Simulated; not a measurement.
Timings for C6H16B2Br2: LDA, CCSD(T) and more

C6H16B2Br2 (SMILES CC[B-]1(C)[Br+][B-](C)(CC)[Br+]1) has 26 atoms, and is taken here as neutral and with spin multiplicity 1. A run at the CCSD(T)/def2-TZVPP level (568 basis functions) needed 68 s, on one NVIDIA H100 GPU and 11 threads of an AMD EPYC 7R13 (Zen 3). Every run below took under five minutes.

Neighbour distances: B–Br 2.16 to 2.18 Å, C–C 1.52 to 1.53 Å, B–C 1.57 Å, C–H 1.09 to 1.10 Å. Single points, computed with an electronic-structure code. Hardware for each run: one NVIDIA H100 GPU and 11 threads of an AMD EPYC 7R13 (Zen 3).

Method     Basis                        Energy (hartree)  Correlation energy (hartree)  HOMO–LUMO gap (eV)  Dipole (D)  Wall time  Notes
LDA        def2-TZVPP (568 functions)   −5426.53548       –                             5.07                –           2.6 s
BLYP-D4    def2-TZVPP (568 functions)   −5436.39749       –                             5.17                –           3.5 s
B97M-V     def2-TZVPP (568 functions)   −5435.60012       –                             5.89                –           3.5 s
r²SCAN-D4  def2-TZVPP (568 functions)   −5436.28221       –                             5.68                0.06        2.9 s      also forces
HSE06-D4   def2-TZVPP (568 functions)   −5435.53645       –                             6.59                –           3.6 s
PBE0-D4    def2-TZVPP (568 functions)   −5435.54846       –                             7.37                –           2.3 s
ωB97X-V    def2-TZVPP (568 functions)   −5435.94585       –                             11.88               –           3.4 s
PBE-QIDH   def2-TZVPP (568 functions)   −5434.87607       –                             –                   –           4.4 s      26 frozen orbitals
MP2        def2-QZVPP (1114 functions)  −5433.59129       −2.57876                      –                   –           11 s       26 frozen orbitals
RPA@PBE    def2-TZVPP (568 functions)   −5433.81829       −3.02482                      –                   –           6.5 s      26 frozen orbitals
CCSD(T)    def2-TZVPP (568 functions)   −5432.92588       −2.02456                      –                   –           68 s       26 frozen orbitals

No ratio to LDA/def2-TZVPP is drawn for the higher levels, because of different settings or a GPU on a shared host.

The CCSD(T)/def2-TZVPP run was launched with:
    dft run in.yaml --threads 11 --pin off --events-out ev --progress --plain --max-ram 174080MiB --backend cuda --devices 0, --max-vram 75GiB

Each time is the wall time of a single run on a shared host, where other jobs can slow it. The program was a development build of December 2026, and later builds may differ in speed. Unless noted, its times include a search for a lower state from other starts. Results belong to these settings; their convergence is not shown here.
